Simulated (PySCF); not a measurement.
C5H9O2: results and run times by method

C5H9O2 (SMILES CCCCC(=O)[O-]) has 16 atoms, and is taken here with a charge of −1 and with spin multiplicity 1. An NMR calculation at the PBE0/pcSseg-1 level (164 basis functions) finished in 22 s in PySCF, on 1 thread of an Arm Neoverse V2. Every run below took under a minute.

Neighbour distances: C–O 1.24 Å, C–C 1.52 to 1.59 Å, C–H 1.09 to 1.10 Å. NMR calculations with field gradients, computed with PySCF 2.14.0 (with in-house routines). Settings: pcSseg-1 (164 functions); density fitting.

Method   Mean C shielding (ppm)  Mean H shielding (ppm)  HOMO–LUMO gap (eV)  Wall time  Hardware                   Notes
HCTH407  125.0                   30.36                   3.23                30 s       1 thread, Arm Neoverse V1  also a triplet excitation
PBE0     127.8                   30.50                   5.86                22 s       1 thread, Arm Neoverse V2  also fields on a grid

No ratio is drawn from the two times, since the runs differ in hardware and settings.

Each time is the wall time of a single run on a host shared with other jobs, which makes it rough. Results belong to these settings; their convergence is not shown here.
